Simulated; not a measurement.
Timings for CuGeNH2O: HF and r²SCAN

CuGeNH2O has 6 atoms, and is taken here as neutral and with spin multiplicity 1. A run at the r²SCAN-D4/def2-SVP level (101 basis functions) needed 1.9 s, on 2 threads of an Arm Neoverse V2.

Neighbour distances include: Cu–Ge 2.71 Å, Ge–O 1.85 Å, Ge–N 1.77 Å, Cu–O 1.74 Å. Single points, computed with an electronic-structure code. Each one ran with 2 threads of an Arm Neoverse V2.

Method     Basis                     Energy (hartree)  Wall time  Notes
r²SCAN-D4  def2-SVP (101 functions)  −3847.98174       1.9 s      no search from other starts
HF         STO-3G (48 functions)     −3800.86935       2.1 s

No cost ratio is given, since the runs differ in settings.

The r²SCAN-D4/def2-SVP run was launched with:
    dft run input.yaml --threads 2 --pin off --max-ram 4350MiB --events-out events.jsonl --progress --plain --runs-dir runs

Times are wall-clock times, each measured once on a shared host, where other jobs can slow it. The program was a development build of December 2026, and later builds may differ in speed. Unless noted, its times include a search for a lower state from other starts. The results hold for the settings shown, and need not be converged.
